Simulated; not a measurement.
# How long does PBE-QIDH take for TcNF4?

TcNF4 has 6 atoms, and is taken here with a charge of −2 and with spin multiplicity 3, which need not be its ground state. A run at the PBE-QIDH/def2-TZVPD level (237 basis functions) needed 13 s, on 4 threads of an Arm Neoverse V2, building on an earlier run. Every run below took under a minute.

Neighbour distances: Tc–F 2.02 to 2.08 Å, Tc–N 1.65 Å. Single points, run with an electronic-structure code. Settings: unrestricted; no search from other starts. Hardware for each run: 4 threads of an Arm Neoverse V2.

| Method | Basis | Energy (hartree) | Wall time | Notes |
| --- | --- | --- | --- | --- |
| PBE-D4 | def2-TZVPD (237 functions) | −534.88591 | 4.1 s | core potential; started from an earlier run |
| revPBE-D4 | def2-TZVPD (237 functions) | −535.20562 | 4.1 s | core potential; started from an earlier run |
| r²SCAN-D4 | def2-TZVPD (237 functions) | −535.12658 | 9.5 s | core potential; started from an earlier run |
| HF | STO-3G (52 functions) | −4608.66616 | 0.50 s |  |
| B3LYP-D4 | def2-TZVPD (237 functions) | −535.30481 | 8.5 s | core potential; started from an earlier run |
| PBE0-D4 | def2-TZVPD (237 functions) | −534.79819 | 7.5 s | core potential; started from an earlier run |
| ωB97M-V | def2-TZVPD (237 functions) | −535.05163 | 20 s | core potential; started from an earlier run |
| PBE-QIDH | def2-TZVPD (237 functions) | −534.63274 | 13 s | 5 frozen orbitals; core potential; started from an earlier run |

No ratio to PBE-D4/def2-TZVPD is drawn for the higher levels, because of a start from an earlier run. The highest filled level lies above zero in at least one run, where the extra charge is then held only by the finite basis. ⟨S²⟩ of the unrestricted determinant reaches 3.03, against 2.00 for a pure spin state.

The PBE-QIDH/def2-TZVPD run was launched with `dft run in.yaml --threads 4 --pin off --events-out ev --progress --plain --max-ram 3916MiB`.

Each time is the wall time of a single run on a host shared with other jobs, which makes it rough. The program was a development build of December 2026, and later builds may differ in speed. Results belong to these settings; their convergence is not shown here.
